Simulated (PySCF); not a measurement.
# How long does ωB97X take for C2H4OS?

C2H4OS (SMILES CC#[O+].[SH]) has 8 atoms, and is taken here with a charge of +1 and with spin multiplicity 2. A run at the ωB97X-D3(BJ)/ma-def2-TZVP level (170 basis functions) took 11 s in PySCF, on 1 thread of an Arm Neoverse V2. Every run below took under a minute.

Neighbour distances: C–O 1.13 Å, C–C 1.45 Å, S–H 1.36 Å, C–H 1.10 Å. No bond of normal length joins C2H3O and HS, which come within 2.49 Å. Single points, run with PySCF 2.14.0 (with in-house routines). Settings: unrestricted; density fitting. Each one ran with 1 thread of an Arm Neoverse V2.

| Method | Basis | Energy (hartree) | Wall time |
| --- | --- | --- | --- |
| r²SCAN | aug-pcseg-1 (132 functions) | −551.52830 | 21 s |
| ωB97X-D3(BJ) | ma-def2-TZVP (170 functions) | −551.80894 | 11 s |

No ratio is drawn from the two times, since the runs differ in settings.

Each time is the wall time of a single run on a host shared with other jobs, which makes it rough. Results belong to these settings; their convergence is not shown here.
